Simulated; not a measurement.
# C4H3BrN2: results and run times by method

C4H3BrN2 (SMILES Brc1cncnc1) has 10 atoms, and is taken here as neutral and with spin multiplicity 1. A run at the CCSD(T)/def2-SVP level (131 basis functions) finished in 35 s, on 2 threads of an AMD EPYC (Zen 3). Every run below took under a minute.

Neighbour distances: C–Br 1.89 Å, C–N 1.33 to 1.34 Å, C–C 1.40 Å, C–H 1.10 Å. Single points, run with an electronic-structure code. Each run used 2 threads of an AMD EPYC (Zen 3).

| Method | Basis | Energy (hartree) | Correlation energy (hartree) | Wall time | Notes |
| --- | --- | --- | --- | --- | --- |
| MP2 | def2-TZVPP (276 functions) | −2835.89831 | −1.28490 | 32 s | 15 frozen orbitals |
| CCSD(T) | def2-SVP (131 functions) | −2835.12637 | −1.12508 | 35 s | 15 frozen orbitals |

No ratio is drawn from the two times, since the runs differ in settings.

Another geometry was used too. Neighbour distances: C–Br 1.89 Å, C–N 1.32 Å, C–C 1.39 Å, C–H 1.08 Å. Single point, run with an electronic-structure code. Settings: def2-SVP (131 functions); no search from other starts. r²SCAN-D4 took 4.8 s on 2 threads of an AMD EPYC (Zen 3). Result: energy −2837.21410 hartree, HOMO–LUMO gap 3.98 eV.

The CCSD(T)/def2-SVP run was launched with `dft run input.yaml --threads 2 --pin off --max-ram 5220MiB --events-out events.jsonl --progress --plain --runs-dir runs`.

Each time is the wall time of a single run on a shared host, where other jobs can slow it. The times of the program are those of a development build of December 2026. Unless noted, its times include a search for a lower state from other starts. Results belong to these settings; their convergence is not shown here.
